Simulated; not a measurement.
# GaSiH3O at 6 levels of theory: results, times and hardware

GaSiH3O has 6 atoms, and is taken here as neutral and with spin multiplicity 1. A run at the CCSD(T)/def2-TZVPP level (163 basis functions) finished in 50 s, on 2 threads of an Arm Neoverse V1.

Neighbour distances: Ga–Si 2.57 Å, Si–O 2.18 Å, Si–H 1.54 Å, O–H 0.96 Å. Single points, computed with an electronic-structure code. Settings: def2-TZVPP (163 functions). Each run used 2 threads of an Arm Neoverse V1.

| Method | Energy (hartree) | Correlation energy (hartree) | HOMO–LUMO gap (eV) | Wall time | Notes |
| --- | --- | --- | --- | --- | --- |
| PBE-D4 | −2290.83115 | – | – | 2.4 s |  |
| r²SCAN-D4 | −2291.26054 | – | – | 4.9 s |  |
| B3LYP-D4 | −2291.42934 | – | – | 3.1 s |  |
| PBE0-D4 | −2290.88997 | – | 2.20 | 3.3 s |  |
| ωB97M-V | −2291.19335 | – | – | 12 s |  |
| CCSD(T) | −2289.37482 | −0.61890 | – | 50 s | 15 frozen orbitals |

On like hardware and at like settings, r²SCAN-D4 took about 2.0 times as long as PBE-D4, ωB97M-V about 4.8 times and CCSD(T) about 21 times.

The CCSD(T) run was launched with `dft run in.yaml --threads 2 --pin off --events-out ev --progress --plain --max-ram 4352MiB`.

Each time is the wall time of a single run on a shared host, where other jobs can slow it. The program was a development build of December 2026, and later builds may differ in speed. Unless noted, its times include a search for a lower state from other starts. The results hold for the settings shown, and need not be converged.
